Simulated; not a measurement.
# How long does CCSD(T) take for C2H5FOSi2?

C2H5FOSi2 has 11 atoms, and is taken here as neutral and with spin multiplicity 1. A run at the CCSD(T)/def2-TZVPP level (278 basis functions) needed 4.0 min, on 4 threads of an Arm Neoverse V2. Every run below took under five minutes.

Neighbour distances include: Si–Si 2.54 Å, Si–F 1.59 Å, Si–C 1.77 to 1.93 Å, C–O 1.34 Å. Single points, run with an electronic-structure code. Each run used 4 threads of an Arm Neoverse V2.

| Method | Basis | Energy (hartree) | Correlation energy (hartree) | HOMO–LUMO gap (eV) | Dipole (D) | Wall time | Notes |
| --- | --- | --- | --- | --- | --- | --- | --- |
| PBE-D4 | def2-TZVPP (278 functions) | −832.82587 | – | 2.94 | 1.06 | 2.8 s | also forces |
| r²SCAN-D4 | def2-TZVPP (278 functions) | −833.21323 | – | 3.29 | 1.15 | 5.5 s | also forces |
| PBE0-D4 | def2-TZVPP (278 functions) | −832.88100 | – | 4.73 | – | 3.4 s |  |
| ωB97M-V | def2-TZVPP (278 functions) | −833.26594 | – | 8.60 | 1.10 | 13 s | also forces |
| ωB97X-V | def2-TZVPP (278 functions) | −833.20488 | – | 8.90 | – | 8.5 s |  |
| B2PLYP | def2-TZVPP (278 functions) | −832.97187 | – | – | – | 7.0 s | 14 frozen orbitals |
| MP2 | def2-QZVPP (518 functions) | −832.06764 | −1.12204 | – | – | 26 s | 14 frozen orbitals |
| CCSD(T) | def2-TZVPP (278 functions) | −832.04010 | −1.12390 | – | – | 4.0 min | 14 frozen orbitals |

On like hardware and at like settings, r²SCAN-D4/def2-TZVPP took about 2.0 times as long as PBE-D4/def2-TZVPP, and ωB97M-V/def2-TZVPP about 4.5 times. No ratio to PBE-D4/def2-TZVPP is drawn for the other higher levels, since the runs differ in settings.

The CCSD(T)/def2-TZVPP run was launched with `dft run in.yaml --threads 4 --pin off --events-out ev --progress --plain --max-ram 10444MiB`.

Times are wall-clock times, each measured once on a shared host, where other jobs can slow it. The program was a development build of December 2026, and later builds may differ in speed. Unless noted, its times include a search for a lower state from other starts. Results belong to these settings; their convergence is not shown here.
